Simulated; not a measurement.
# Timings for C2H7AlO: LDA, CCSD(T) and more

C2H7AlO has 11 atoms, and is taken here as neutral and with spin multiplicity 1. A run at the CCSD(T)/def2-TZVPP level (233 basis functions) finished in 9.3 min, on 2 threads of an Arm Neoverse V1. Every run below took under ten minutes.

Neighbour distances include: Al–O 1.96 Å, Al–C 1.95 Å, C–O 1.54 Å, C–C 1.50 Å. Single points, computed with an electronic-structure code. Each run used 2 threads of an Arm Neoverse V1.

| Method | Basis | Energy (hartree) | Correlation energy (hartree) | HOMO–LUMO gap (eV) | Dipole (D) | Wall time | Notes |
| --- | --- | --- | --- | --- | --- | --- | --- |
| LDA | def2-TZVPP (233 functions) | −395.75840 | – | 4.62 | – | 2.0 s |  |
| revPBE-D4 | def2-TZVPP (233 functions) | −398.04161 | – | 4.74 | – | 3.4 s |  |
| B97M-V | def2-TZVPP (233 functions) | −398.05122 | – | 5.22 | – | 17 s |  |
| r²SCAN-D4 | def2-TZVPP (233 functions) | −398.01021 | – | 5.40 | 2.64 | 8.0 s | also forces |
| CAM-B3LYP-D4 | def2-TZVPP (233 functions) | −398.06534 | – | 9.05 | – | 5.5 s |  |
| HSE06-D4 | def2-TZVPP (233 functions) | −397.81729 | – | 6.02 | – | 4.8 s |  |
| PBE0-D4 | def2-TZVPP (233 functions) | −397.83251 | – | 6.78 | – | 4.3 s |  |
| PBE-QIDH | def2-TZVPP (233 functions) | −397.71848 | – | – | – | 8.5 s | 8 frozen orbitals |
| MP2 | def2-QZVPP (451 functions) | −397.37856 | −0.72620 | – | – | 44 s | 8 frozen orbitals |
| RPA@PBE | def2-TZVPP (233 functions) | −397.73613 | −1.14592 | – | – | 9.0 s | 8 frozen orbitals |
| CCSD(T) | def2-TZVPP (233 functions) | −397.38281 | −0.74515 | – | – | 9.3 min | 8 frozen orbitals |

With matching settings and hardware, PBE-QIDH/def2-TZVPP took about 4.3 times as long as LDA/def2-TZVPP, RPA@PBE/def2-TZVPP about 4.6 times and CCSD(T)/def2-TZVPP about 280 times. No ratio to LDA/def2-TZVPP is drawn for r²SCAN-D4/def2-TZVPP or MP2/def2-QZVPP, since the runs differ in settings.

The CCSD(T)/def2-TZVPP run was launched with `dft run in.yaml --threads 2 --pin off --events-out ev --progress --plain --max-ram 4352MiB`.

Times are wall-clock times, each measured once on a host shared with other jobs, which makes it rough. The program was a development build of December 2026, and later builds may differ in speed. Unless noted, its times include a search for a lower state from other starts. Results belong to these settings; their convergence is not shown here.
